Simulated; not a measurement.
# What LDA and CCSD(T) cost for C4H7I

C4H7I (SMILES CC=C(C)I) has 12 atoms, and is taken here as neutral and with spin multiplicity 1. A run at the CCSD(T)/def2-TZVPP level (272 basis functions) took 4.5 min, on 4 threads of a virtual AMD Turin. Every run below took under five minutes.

Neighbour distances: C–I 2.11 Å, C–C 1.33 to 1.49 Å, C–H 1.09 Å. Single points, computed with an electronic-structure code. Settings: core potential. Each one ran with 4 threads of a virtual AMD Turin.

| Method | Basis | Energy (hartree) | Correlation energy (hartree) | HOMO–LUMO gap (eV) | Dipole (D) | Wall time | Notes |
| --- | --- | --- | --- | --- | --- | --- | --- |
| LDA | def2-TZVPP (272 functions) | −452.48994 | – | 4.08 | – | 2.1 s |  |
| revPBE-D4 | def2-TZVPP (272 functions) | −454.41261 | – | 4.15 | – | 2.8 s |  |
| B97M-V | def2-TZVPP (272 functions) | −454.37914 | – | 4.62 | – | 8.5 s |  |
| r²SCAN-D4 | def2-TZVPP (272 functions) | −454.40702 | – | 4.55 | 2.20 | 4.8 s | also forces |
| CAM-B3LYP-D4 | def2-TZVPP (272 functions) | −454.30472 | – | 8.41 | – | 4.8 s |  |
| HSE06-D4 | def2-TZVPP (272 functions) | −454.20218 | – | 5.34 | – | 5.0 s |  |
| PBE0-D4 | def2-TZVPP (272 functions) | −454.21400 | – | 6.11 | – | 4.2 s |  |
| B2PLYP | def2-TZVPP (272 functions) | −454.07119 | – | – | – | 8.5 s | 8 frozen orbitals |
| MP2 | def2-QZVPP (520 functions) | −453.64310 | −1.39079 | – | – | 28 s | 8 frozen orbitals |
| RPA@PBE | def2-TZVPP (272 functions) | −453.93831 | −1.74327 | – | – | 6.5 s | 8 frozen orbitals |
| CCSD(T) | def2-TZVPP (272 functions) | −453.46984 | −1.22596 | – | – | 4.5 min | 8 frozen orbitals |

At the same numerical settings on the same kind of machine, B2PLYP/def2-TZVPP took about 4.1 times as long as LDA/def2-TZVPP, RPA@PBE/def2-TZVPP about 3.2 times and CCSD(T)/def2-TZVPP about 130 times. No ratio to LDA/def2-TZVPP is drawn for r²SCAN-D4/def2-TZVPP or MP2/def2-QZVPP, since the runs differ in settings.

Each time is the wall time of a single run on a host shared with other jobs, which makes it rough. The program was a development build of December 2026, and later builds may differ in speed. Unless noted, its times include a search for a lower state from other starts. Results belong to these settings; their convergence is not shown here.
